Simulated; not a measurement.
# C3H7F2Ga: results and run times by method

C3H7F2Ga (SMILES [CH3][Ga]([F])[CH2]CF) has 13 atoms, and is taken here as neutral and with spin multiplicity 1. A run at the CCSD(T)/def2-SVP level (137 basis functions) needed 1.8 min, on 2 threads of an Intel Xeon at 2.5 GHz (Skylake/Cascade Lake).

Neighbour distances include: Ga–F 1.80 Å, Ga–C 1.95 to 2.00 Å, C–F 1.44 Å, C–C 1.50 Å. Single points, computed with an electronic-structure code. Hardware for each run: 2 threads of an Intel Xeon at 2.5 GHz (Skylake/Cascade Lake).

| Method | Basis | Energy (hartree) | Correlation energy (hartree) | Wall time | Notes |
| --- | --- | --- | --- | --- | --- |
| MP2 | def2-TZVPP (301 functions) | −2241.24455 | −1.25410 | 39 s | 14 frozen orbitals |
| CCSD(T) | def2-SVP (137 functions) | −2240.43540 | −1.07456 | 1.8 min | 14 frozen orbitals |

No cost ratio is given, since the runs differ in settings.

Another geometry was used too. Neighbour distances include: Ga–F 1.77 Å, Ga–C 2.04 to 2.08 Å, C–F 1.41 Å, C–C 1.51 Å. Single point, run with an electronic-structure code. Settings: def2-SVP (137 functions); no search from other starts. r²SCAN-D4 took 8.1 s on 2 threads of an Intel Xeon at 2.5 GHz (Skylake/Cascade Lake). Result: energy −2242.46074 hartree.

The CCSD(T)/def2-SVP run was launched with `dft run input.yaml --threads 2 --pin off --max-ram 4350MiB --events-out events.jsonl --progress --plain --runs-dir runs`.

Each time is the wall time of a single run on a host shared with other jobs, which makes it rough. The program was a development build of December 2026, and later builds may differ in speed. Unless noted, its times include a search for a lower state from other starts. The results hold for the settings shown, and need not be converged.
